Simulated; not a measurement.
# C3H12B3P3: results and run times by method

C3H12B3P3 has 21 atoms, and is taken here as neutral and with spin multiplicity 3, which need not be its ground state. A run at the PBE0-D4/def2-TZVP level (369 basis functions) finished in 20 s, on one NVIDIA H100 GPU and 2 threads of an AMD EPYC 7R13 (Zen 3).

Neighbour distances: B–P 1.95 Å, B–C 1.57 Å, P–H 1.44 Å, C–H 1.11 to 1.12 Å. Single points, run with an electronic-structure code. Settings: def2-TZVP (369 functions); unrestricted; no search from other starts. Each one ran with one NVIDIA H100 GPU and 2 threads of an AMD EPYC 7R13 (Zen 3).

| Method | Energy (hartree) | Wall time | Notes |
| --- | --- | --- | --- |
| PBE-D4 | −1219.46689 | 6.5 s | started from an earlier run |
| r²SCAN-D4 | −1220.01468 | 6.5 s | started from an earlier run |
| PBE0-D4 | −1219.58499 | 20 s |  |

No ratio to PBE-D4 is drawn for r²SCAN-D4 or PBE0-D4, because of different settings or a start from an earlier run.

The PBE0-D4 run was launched with `dft run in.yaml --threads 2 --pin off --events-out ev --progress --plain --max-ram 22528MiB --backend cuda --devices 0, --max-vram 18GiB`.

Each time is the wall time of a single run on a shared host, where other jobs can slow it. Other jobs may have used the GPU too. The program was a development build of December 2026, and later builds may differ in speed. The results hold for the settings shown, and need not be converged.
